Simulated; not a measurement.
The cost of calculations on C3H4BNS

C3H4BNS has 10 atoms, and is taken here as neutral and with spin multiplicity 1. A run at the RPA@HF/cc-pVTZ level (240 basis functions) finished in 31 s, on 1 thread of an Intel Xeon at 2.5 GHz (Skylake/Cascade Lake). Every run below took under five minutes.

Neighbour distances include: C–S 1.79 Å, B–S 1.86 Å, C–N 1.23 Å, B–N 1.47 Å. Single points, run with an electronic-structure code. Each run used 1 thread of an Intel Xeon at 2.5 GHz (Skylake/Cascade Lake).

Method  Basis                        Energy (hartree)  Correlation energy (hartree)  HOMO–LUMO gap (eV)  Dipole (D)  Wall time  Notes
HF      def2-SVP (108 functions)     −592.26144        –                             10.46               1.16        23 s       also forces
B3LYP   6-31G* (102 functions)       −594.46721        –                             3.62                1.03        35 s       also forces
PBE0    aug-pcseg-1 (178 functions)  −594.04561        –                             3.97                1.07        78 s       also forces
RPA@HF  cc-pVTZ (240 functions)      −593.70768        −1.08664                      –                   –           31 s       10 frozen orbitals
CCSD    pcseg-0 (66 functions)       −591.94758        −0.52396                      –                   –           7.5 s      10 frozen orbitals; density fitting

No ratio to HF/def2-SVP is drawn for the higher levels, since the runs differ in settings.

The RPA@HF/cc-pVTZ run was launched with:
    dft run run.yaml --threads 1 --pin off --max-ram 2610MiB --events-out events.jsonl --progress --plain --runs-dir runs

Times are wall-clock times, each measured once on a host shared with other jobs, which makes it rough. The times of the program are those of a development build of December 2026. Unless noted, its times include a search for a lower state from other starts. The results hold for the settings shown, and need not be converged.
